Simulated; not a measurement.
# How long does CCSD(T) take for PS?

PS has 2 atoms, and is taken here as neutral and with spin multiplicity 6, which need not be its ground state. A run at the CCSD(T)/def2-QZVPP level (140 basis functions) took 20 s, on 4 threads of an AMD EPYC 7R43 (Zen 3).

Neighbour distances: P–S 2.14 Å. Single points, computed with an electronic-structure code.

| Method | Basis | Energy (hartree) | Correlation energy (hartree) | Dipole (D) | Wall time | Hardware | Notes |
| --- | --- | --- | --- | --- | --- | --- | --- |
| PBE | 6-31G (26 functions) | −738.84462 | – | – | 2.1 s | 1 thread, Arm Neoverse V2 | unrestricted |
| r²SCAN | 6-31G (26 functions) | −739.12371 | – | 1.21 | 6.5 s | 1 thread, Arm Neoverse V2 | unrestricted; also forces |
| HF | 6-31G (26 functions) | −737.98018 | – | – | 0.30 s | 1 thread, Arm Neoverse V2 | unrestricted |
| B3LYP | 6-31G (26 functions) | −739.20552 | – | – | 2.3 s | 1 thread, Arm Neoverse V2 | unrestricted |
| CAM-B3LYP | 6-31G (26 functions) | −739.18696 | – | – | 1.8 s | 1 thread, Arm Neoverse V2 | unrestricted |
| r²SCANh | 6-31G (26 functions) | −739.12216 | – | – | 6.0 s | 1 thread, Arm Neoverse V2 | unrestricted |
| B2PLYP | 6-31G (26 functions) | −738.86475 | – | – | 2.1 s | 1 thread, Arm Neoverse V2 | 10 frozen orbitals; unrestricted |
| MP2 | 6-31G (26 functions) | −738.01888 | −0.03870 | – | 0.30 s | 1 thread, Arm Neoverse V2 | 10 frozen orbitals; unrestricted |
| RPA@PBE | 6-31G (26 functions) | −738.08370 | −0.11858 | – | 3.3 s | 1 thread, Arm Neoverse V2 | 10 frozen orbitals; unrestricted |
| CCSD(T) | 6-31G (26 functions) | −738.03229 | −0.05211 | – | 0.90 s | 1 thread, Arm Neoverse V2 | 10 frozen orbitals; unrestricted; also forces |
| CCSD(T) | def2-QZVPP (140 functions) | −738.38584 | −0.28848 | – | 20 s | 4 threads, AMD EPYC 7R43 (Zen 3) | 10 frozen orbitals; unrestricted |
| CCSDT(Q) | 6-31G (26 functions) | −738.03251 | −0.05233 | – | 2.9 s | 1 thread, Arm Neoverse V2 | 10 frozen orbitals; unrestricted |
| CCSDTQ | 6-31G (26 functions) | −738.03251 | −0.05233 | – | 28 s | 1 thread, Arm Neoverse V2 | 10 frozen orbitals; unrestricted |
| full CI | 6-31G (26 functions) | −738.03251 | – | – | 26 s | 1 thread, Arm Neoverse V2 | 10 frozen orbitals; restricted open-shell |

No ratio to PBE/6-31G is drawn for the higher levels, because of different hardware or settings or searches for a lower state. CCSDTQ/6-31G lies 0.22 millihartree below CCSD(T)/6-31G.

The CCSD(T)/def2-QZVPP run was launched with `dft run in.yaml --threads 4 --pin off --events-out ev --progress --plain --max-ram 9574MiB`.

Each time is the wall time of a single run on a shared host, where other jobs can slow it. The times of the program are those of a development build of December 2026. Unless noted, its times include a search for a lower state from other starts. The results hold for the settings shown, and need not be converged.
